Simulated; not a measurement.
# The cost of calculations on MgB23O35

The system is a supercell of composition MgB23O35 with a charge of +1 per cell. A run at the HSE06 level (59 atoms, 1×1×1 shifted k mesh) took 1.7 min, on 8 threads of an Intel Xeon at 2.5 GHz (Skylake/Cascade Lake), building on an earlier run.

Cell: 59 atoms, edges of 11.257, 11.257 and 9.429 Å, angles of 131.3°, 131.3° and 84°, 9.29 Å³ per atom. Single points with forces, computed with an electronic-structure code. Settings: no spin polarisation. Each one ran with 8 threads of an Intel Xeon at 2.5 GHz (Skylake/Cascade Lake).
- PBEsol (plane waves to 420 eV with PAW (an earlier set); 2×2×2 shifted mesh; started from an earlier run; also populations and analysis of states): 26 s; gap 5.07 eV, largest force 0.060 eV/Å
- r²SCAN (plane waves to 500 eV with PAW (an earlier set); 1×1×1 shifted mesh): 19 s; gap 5.84 eV, largest force 0.286 eV/Å
- HSE06 (plane waves to 420 eV with PAW (an earlier set); 1×1×1 shifted mesh; started from an earlier run; also populations and analysis of states): 1.7 min; gap 7.07 eV, largest force 0.496 eV/Å

No ratio to PBEsol is drawn for r²SCAN or HSE06, since the runs differ in settings.

The HSE06 run was launched with `dft run input.yaml --threads 8 --pin off --max-ram 19783MiB --backend cpu --events-out ev --progress --plain --runs-dir out`.

Each time is the wall time of a single run on a host shared with other jobs, which makes it rough. The program was a development build of December 2026, and later builds may differ in speed. Gaps lie between the cell's highest filled and lowest empty level on the k mesh. The 1×1×1 and 2×2×2 meshes are coarse, and a denser one would cost more. The results hold for the settings shown, and need not be converged.
